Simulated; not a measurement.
# What r²SCAN and CCSD(T) cost for C2H4BrF

C2H4BrF (SMILES FCCBr) has 8 atoms, and is taken here as neutral and with spin multiplicity 1. A run at the CCSD(T)/def2-TZVP level (165 basis functions) needed 66 s, on 2 threads of an Intel Xeon at 2.5 GHz (Skylake/Cascade Lake). Every run below took under five minutes.

Neighbour distances: C–Br 1.93 Å, C–F 1.37 Å, C–C 1.51 Å, C–H 1.10 Å. Single points, computed with an electronic-structure code. Each run used 2 threads of an Intel Xeon at 2.5 GHz (Skylake/Cascade Lake).

| Method | Basis | Energy (hartree) | Correlation energy (hartree) | HOMO–LUMO gap (eV) | Dipole (D) | Wall time | Notes |
| --- | --- | --- | --- | --- | --- | --- | --- |
| PBE0 | def2-TZVPD (207 functions) | −2752.20012 | – | 7.79 | 0.08 | 20 s | also forces |
| CCSD(T) | def2-TZVP (165 functions) | −2750.90480 | −0.91634 | – | – | 66 s | 12 frozen orbitals |

No ratio is drawn from the two times, since the runs differ in settings.

Another geometry was used too. Neighbour distances: C–Br 1.94 Å, C–F 1.37 Å, C–C 1.52 Å, C–H 1.09 to 1.10 Å. Single point, run with an electronic-structure code. Settings: def2-SVP (94 functions); no search from other starts. r²SCAN-D4 took 3.3 s on 2 threads of an Intel Xeon at 2.5 GHz (Skylake/Cascade Lake). Result: energy −2752.06147 hartree.

The CCSD(T)/def2-TZVP run was launched with `dft run input.yaml --threads 2 --pin off --max-ram 4350MiB --events-out events.jsonl --progress --plain --runs-dir runs`.

Each time is the wall time of a single run on a shared host, where other jobs can slow it. The program was a development build of December 2026, and later builds may differ in speed. Unless noted, its times include a search for a lower state from other starts. Results belong to these settings; their convergence is not shown here.
